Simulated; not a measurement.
LiIF: results and run times by method

LiIF has 3 atoms, and is taken here with a charge of +1 and with spin multiplicity 1. A run at the PBE0-D4/def2-SVPD level (70 basis functions) finished in 5.1 s, on 1 thread of an Arm Neoverse V1. Every run below took under ten seconds.

No bond of normal length joins Li, I and F, which come within 2.69 Å. Single points with forces, run with an electronic-structure code. Settings: core potential.

Method   Basis                       Energy (hartree)  Wall time  Hardware
HF       def2-TZVPD (116 functions)  −403.21788        3.5 s      1 thread, Arm Neoverse N1
PBE0-D4  def2-SVPD (70 functions)    −404.52699        5.1 s      1 thread, Arm Neoverse V1

No cost ratio is given, since the runs differ in hardware and settings.

The PBE0-D4/def2-SVPD run was launched with:
    dft run input.yaml --threads 1 --pin off --max-ram 2560MiB --backend cpu --events-out ev --progress --plain --runs-dir out

Times are wall-clock times, each measured once on a shared host, where other jobs can slow it. The times of the program are those of a development build of December 2026. Unless noted, its times include a search for a lower state from other starts. The results hold for the settings shown, and need not be converged.
